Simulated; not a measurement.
# How long does RPA@PBE take for CoSi2?

CoSi2 has 3 atoms, and is taken here with a charge of −1 and with spin multiplicity 5, which need not be its ground state. A run at the RPA@PBE/def2-TZVPD level (134 basis functions) finished in 2.4 s, on 4 threads of an Intel Xeon Platinum 8375C (Ice Lake), building on an earlier run.

Neighbour distances: Co–Si 2.18 Å, Si–Si 2.44 Å. Single points, run with an electronic-structure code. Settings: def2-TZVPD (134 functions); unrestricted; no search from other starts; started from an earlier run. Hardware for each run: 4 threads of an Intel Xeon Platinum 8375C (Ice Lake).

| Method | Energy (hartree) | Correlation energy (hartree) | Wall time | Notes |
| --- | --- | --- | --- | --- |
| LDA | −1956.92407 | – | 0.95 s |  |
| PBE-D4 | −1961.24776 | – | 1.7 s |  |
| r²SCAN-D4 | −1961.68440 | – | 8.0 s |  |
| HF | −1959.17789 | – | 8.5 s |  |
| BHLYP-D4 | −1961.65383 | – | 6.5 s |  |
| PBE0-D4 | −1961.25972 | – | 7.5 s |  |
| B2PLYP | −1961.27771 | – | 5.5 s | 15 frozen orbitals |
| MP2 | −1959.85725 | −0.67934 | 9.0 s | 15 frozen orbitals |
| RPA@PBE | −1960.23120 | −1.27770 | 2.4 s | 15 frozen orbitals |

No ratio to PBE-D4 is drawn for the higher levels, because of a start from an earlier run. The highest filled level lies above zero in at least one run, where the extra charge is then held only by the finite basis. ⟨S²⟩ of the unrestricted determinant reaches 7.06, against 6.00 for a pure spin state.

The RPA@PBE run was launched with `dft run in.yaml --threads 4 --pin off --events-out ev --progress --plain --max-ram 3916MiB`.

Times are wall-clock times, each measured once on a shared host, where other jobs can slow it. The times of the program are those of a development build of December 2026. Results belong to these settings; their convergence is not shown here.
